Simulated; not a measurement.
# The cost of calculations on Ru27Cl

The system is a slab of composition Ru27Cl. A run at the r²SCAN+rVV10 level (28 atoms, 3×3×1 k mesh) needed 1.7 min, on 8 threads of an Intel Xeon Platinum 8259CL (Cascade Lake).

Cell: 28 atoms, edges of 8.100, 8.100 and 20.777 Å, angles of 90°, 90° and 60°. Single points with forces, computed with an electronic-structure code. Settings: a 3×3×1 k mesh; no spin polarisation. Hardware for each run: 8 threads of an Intel Xeon Platinum 8259CL (Cascade Lake).

| Method | Basis | Gap (eV) | Largest force (eV/Å) | Wall time |
| --- | --- | --- | --- | --- |
| LDA | PAW, 420 eV | none | 1.311 | 20 s |
| RPBE | PAW, 420 eV | none | 0.913 | 19 s |
| r²SCAN+rVV10 | PAW, 500 eV | none | 0.997 | 1.7 min |

No ratio to LDA is drawn for r²SCAN+rVV10, since the runs differ in settings. The forces show that the atoms are well away from equilibrium.

The r²SCAN+rVV10 run was launched with `dft run input.yaml --threads 8 --pin off --max-ram 15360MiB --backend cpu --events-out ev --progress --plain --runs-dir out`.

Times are wall-clock times, each measured once on a host shared with other jobs, which makes it rough. The times of the program are those of a development build of December 2026. Results belong to these settings; their convergence is not shown here.
